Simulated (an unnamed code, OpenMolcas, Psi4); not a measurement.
CH6O3Sn at 13 levels of theory: results, times and hardware

CH6O3Sn (SMILES [CH3][Sn]([OH])([OH])[OH]) has 11 atoms, and is taken here as neutral and with spin multiplicity 3, which need not be its ground state. A run at the CCSD(T)/def2-SVP level (112 basis functions) needed 3.8 min in the unnamed code, on 1 thread of an AMD EPYC 9R45 (Zen 5). Every run below took under five minutes.

Neighbour distances: Sn–O 1.96 Å, Sn–C 2.11 Å, O–H 0.96 Å, C–H 1.09 Å. Single points, computed with the unnamed code. Settings: def2-SVP (112 functions); unrestricted; core potential. Each run used 1 thread of an AMD EPYC 9R45 (Zen 5).

Method   Energy (hartree)  Correlation energy (hartree)  Wall time  Notes
BLYP     −481.20909        –                             15 s
PBE      −481.03168        –                             16 s
r²SCAN   −481.26001        –                             25 s
HF       −478.89979        –                             24 s
B3LYP    −481.38173        –                             16 s
PBE0     −481.01836        –                             23 s
ωB97M-V  −481.13304        –                             2.5 min
MP2      −479.69514        −0.79535                      18 s       8 frozen orbitals
CCSD(T)  −479.76061        −0.86082                      3.8 min    8 frozen orbitals

No ratio to PBE is drawn for the higher levels, because of different settings or searches for a lower state. MP2 gives 92 % of the correlation energy of CCSD(T).

The geometry is the same as above. Single points, computed with Psi4 1.11. Settings: def2-SVP (112 functions); unrestricted; core potential.

Method      Energy (hartree)  Correlation energy (hartree)  Dipole (D)  Notes
PBE         −481.03168        –                             0.22
M06-L       −481.43810        –                             0.32
HF          −478.85953        –                             2.68        also forces
TPSSh       −481.24116        –                             0.11
DSD-PBEP86  −480.31529        –                             –           8 frozen orbitals; density fitting for correlation
MP2         −479.68694        −0.82741                      –           8 frozen orbitals
MP3         −479.70037        −0.84084                      –           8 frozen orbitals

The geometry is the same as above. Single points, run with OpenMolcas 26.06. Settings: def2-SVP (112 functions); unrestricted; core potential. Each one ran with 1 thread of an Intel Xeon 6975P-C (Granite Rapids).

Method  Energy (hartree)  Dipole (D)
PBE     −481.03168        0.22
r²SCAN  −481.25994        0.16
HF      −478.85953        2.68
B3LYP   −481.38173        0.00

The CCSD(T) run was launched with:
    dft run job.yaml --threads 1 --pin off --max-ram 3480MiB --events-out events.jsonl --progress --plain --runs-dir runs

Times are wall-clock times, each measured once on a shared host, where other jobs can slow it. The unnamed code was a development build of December 2026, and later builds may differ in speed. Unless noted, its times include a search for a lower state from other starts. The results hold for the settings shown, and need not be converged.
